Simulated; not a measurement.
# Ge6H8: results and run times by method

Ge6H8 has 14 atoms, and is taken here as neutral and with spin multiplicity 1. A run at the MP2/def2-SVP level (232 basis functions) needed 19 s, on 4 threads of an Intel Xeon Platinum 8259CL (Cascade Lake), building on an earlier run.

Neighbour distances: Ge–Ge 2.41 to 2.87 Å, Ge–H 1.53 to 1.60 Å. Single points, computed with an electronic-structure code. Settings: no search from other starts; started from an earlier run. Each run used 4 threads of an Intel Xeon Platinum 8259CL (Cascade Lake).
- LDA (def2-TZVP, 336 functions): 6.5 s; energy −12447.88149 hartree, HOMO–LUMO gap 2.41 eV
- PBE-D4 (def2-TZVP, 336 functions; also forces): 11 s; energy −12464.98698 hartree, HOMO–LUMO gap 2.45 eV, dipole 2.01 D
- B97M-V (def2-TZVP, 336 functions): 29 s; energy −12464.51598 hartree, HOMO–LUMO gap 2.58 eV
- r²SCAN-D4 (def2-TZVP, 336 functions): 16 s; energy −12466.80911 hartree, HOMO–LUMO gap 2.62 eV
- PBE0-D4 (def2-TZVP, 336 functions): 34 s; energy −12465.30190 hartree, HOMO–LUMO gap 3.70 eV
- MP2 (def2-SVP, 232 functions; 54 frozen orbitals): 19 s; energy −12456.63306 hartree, correlation energy −1.39451 hartree

No ratio to PBE-D4/def2-TZVP is drawn for the higher levels, since the runs differ in settings.

The MP2/def2-SVP run was launched with `dft run in.yaml --threads 4 --pin off --events-out ev --progress --plain --max-ram 8704MiB`.

Each time is the wall time of a single run on a host shared with other jobs, which makes it rough. The program was a development build of December 2026, and later builds may differ in speed. Results belong to these settings; their convergence is not shown here.
